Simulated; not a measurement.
BSiH3O4Cl2: results and run times by method

BSiH3O4Cl2 (SMILES O[Si](O)(O)OB(Cl)Cl) has 11 atoms, and is taken here as neutral and with spin multiplicity 1. A run at the CCSD(T)/def2-SVP level (139 basis functions) took 33 s, on 4 threads of an Arm Neoverse V1. Every run below took under a minute.

Neighbour distances: Si–O 1.62 to 1.65 Å, B–Cl 1.75 to 1.77 Å, B–O 1.33 Å, O–H 0.96 Å. Single points, run with an electronic-structure code. Hardware for each run: 4 threads of an Arm Neoverse V1.

Method     Basis                       Energy (hartree)  Correlation energy (hartree)  HOMO–LUMO gap (eV)  Dipole (D)  Wall time  Notes
LDA        def2-TZVPP (323 functions)  −1531.46394       –                             5.90                –           2.9 s
revPBE-D4  def2-TZVPP (323 functions)  −1537.67443       –                             6.10                –           5.0 s
B97M-V     def2-TZVPP (323 functions)  −1537.60797       –                             7.02                –           20 s
r²SCAN-D4  def2-TZVPP (323 functions)  −1537.75926       –                             6.76                2.11        13 s       also forces
HSE06-D4   def2-TZVPP (323 functions)  −1537.19177       –                             7.72                –           11 s
LC-ωPBE    def2-TZVPP (323 functions)  −1537.45352       –                             13.70               –           6.5 s
PBE0-D4    def2-TZVPP (323 functions)  −1537.22871       –                             8.51                –           12 s
B2PLYP     def2-TZVPP (323 functions)  −1537.41152       –                             –                   –           15 s       20 frozen orbitals
MP2        def2-TZVPP (323 functions)  −1535.90965       −1.52678                      –                   –           12 s       20 frozen orbitals
RPA@PBE    def2-TZVPP (323 functions)  −1536.64835       −2.36132                      –                   –           15 s       20 frozen orbitals
CCSD(T)    def2-SVP (139 functions)    −1534.77178       −1.23589                      –                   –           33 s       20 frozen orbitals

At the same numerical settings on the same kind of machine, B2PLYP/def2-TZVPP took about 5.0 times as long as LDA/def2-TZVPP, MP2/def2-TZVPP about 3.9 times and RPA@PBE/def2-TZVPP about 5.1 times. No ratio to LDA/def2-TZVPP is drawn for r²SCAN-D4/def2-TZVPP or CCSD(T)/def2-SVP, since the runs differ in settings.

The CCSD(T)/def2-SVP run was launched with:
    dft run in.yaml --threads 4 --pin off --events-out ev --progress --plain --max-ram 11315MiB

Times are wall-clock times, each measured once on a shared host, where other jobs can slow it. The times of the program are those of a development build of December 2026. Unless noted, its times include a search for a lower state from other starts. The results hold for the settings shown, and need not be converged.
